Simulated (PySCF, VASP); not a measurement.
# SiHClF2 at 4 levels of theory: results, times and hardware

The system is SiHClF2 in a periodic box. A run at the G₀W₀@PBE0 level (5 atoms, 1×1×1 k mesh) took 49 s in PySCF, on 2 threads of an Intel Xeon at 2.7 GHz, building on an earlier run.

Cell: 5 atoms, edges of 12.000 Å, angles of 90°. Single points, computed with PySCF 2.14.0. Settings: Gaussian basis pob-tzvp-rev2 (all-electron); a 1×1×1 k mesh; no spin polarisation; integrals read from an earlier run. Each run used 2 threads of an Intel Xeon at 2.7 GHz.
- RPA@PBE (12 frozen bands; time includes a second solve with a finite-size correction): 41 s; correlation energy −4.758 eV/atom
- G₀W₀@PBE0 (12 frozen bands): 49 s; gap 16.28 eV

No cost ratio is given, because of a start from an earlier run. The 16.28 eV of G₀W₀@PBE0 is a quasiparticle gap; its starting point has 11.30 eV.

The cell is the same as above. Single points with forces, stress and fields on a grid, run with VASP 6.6.1. Settings: a 1×1×1 k mesh; no spin polarisation. Each one ran with 1 MPI rank on an Intel Xeon Platinum 8175M (Skylake).
- PBE (plane waves to 520 eV with PAW (Cl, F, H, Si)): gap 7.91 eV, largest force 0.822 eV/Å
- r²SCAN0-D3(BJ) (plane waves to 400 eV with PAW (Cl, F_s, H_s, Si); PRECFOCK = Fast): gap 10.22 eV, largest force 0.480 eV/Å

The G₀W₀@PBE0 run was launched with `OMP_NUM_THREADS=2 python -u run.py > log`.

Times are wall-clock times, each measured once on a shared host, where other jobs can slow it. Gaps lie between the cell's highest filled and lowest empty level on the k mesh. Results belong to these settings; their convergence is not shown here.
